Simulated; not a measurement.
# What r²SCAN and CCSD(T) cost for C6H5BS

C6H5BS (SMILES Bc1csc(C#C)c1) has 13 atoms, and is taken here as neutral and with spin multiplicity 1. A run at the CCSD(T)/def2-SVP level (141 basis functions) needed 14 s, on 2 threads of an Intel Xeon 6975P-C (Granite Rapids). Every run below took under a minute.

Neighbour distances include: C–S 1.70 to 1.75 Å, C–C 1.21 to 1.43 Å, B–C 1.53 Å, C–H 1.07 to 1.09 Å. Single points, computed with an electronic-structure code. Each run used 2 threads of an Intel Xeon 6975P-C (Granite Rapids).

| Method | Basis | Energy (hartree) | Correlation energy (hartree) | Wall time | Notes |
| --- | --- | --- | --- | --- | --- |
| MP2 | def2-TZVPP (329 functions) | −653.54304 | −1.19772 | 10 s | 12 frozen orbitals |
| CCSD(T) | def2-SVP (141 functions) | −652.99810 | −1.07421 | 14 s | 12 frozen orbitals |

No cost ratio is given, since the runs differ in settings.

Another geometry was used too. Neighbour distances include: C–S 1.71 to 1.75 Å, C–C 1.20 to 1.43 Å, B–C 1.53 Å, C–H 1.05 to 1.08 Å. Single point, run with an electronic-structure code. Settings: def2-SVP (141 functions); no search from other starts. r²SCAN-D4 took 1.6 s on 2 threads of an Intel Xeon 6975P-C (Granite Rapids). Result: energy −654.09779 hartree, HOMO–LUMO gap 3.40 eV.

The CCSD(T)/def2-SVP run was launched with `dft run input.yaml --threads 2 --pin off --max-ram 5220MiB --events-out events.jsonl --progress --plain --runs-dir runs`.

Times are wall-clock times, each measured once on a host shared with other jobs, which makes it rough. The program was a development build of December 2026, and later builds may differ in speed. Unless noted, its times include a search for a lower state from other starts. Results belong to these settings; their convergence is not shown here.
